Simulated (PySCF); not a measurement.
# C3H6OSi: results and run times by method

C3H6OSi (SMILES [SiH3]OC1C=C1) has 11 atoms, and is taken here as neutral and with spin multiplicity 1. An NMR calculation at the B3LYP/pcSseg-2 level (271 basis functions) finished in 26 s in PySCF, on 1 thread of an Arm Neoverse V1. Every run below took under a minute.

Neighbour distances include: Si–O 1.67 Å, C–O 1.40 Å, C–C 1.31 to 1.48 Å, Si–H 1.49 to 1.50 Å. NMR calculations, run with PySCF 2.14.0 (with in-house routines). Settings: pcSseg-2 (271 functions); density fitting. Each run used 1 thread of an Arm Neoverse V1.
- B97-D: 40 s; mean C shielding 76.7 ppm, mean H shielding 25.69 ppm, HOMO–LUMO gap 5.12 eV
- PBE: 40 s; mean C shielding 73.2 ppm, mean H shielding 25.36 ppm, HOMO–LUMO gap 4.98 eV
- B3LYP: 26 s; mean C shielding 73.7 ppm, mean H shielding 25.70 ppm, HOMO–LUMO gap 6.97 eV

With matching settings and hardware, B3LYP took about 0.66 times as long as PBE. A ratio under one can come from fewer iterations or a quieter host.

Each time is the wall time of a single run on a host shared with other jobs, which makes it rough. Results belong to these settings; their convergence is not shown here.
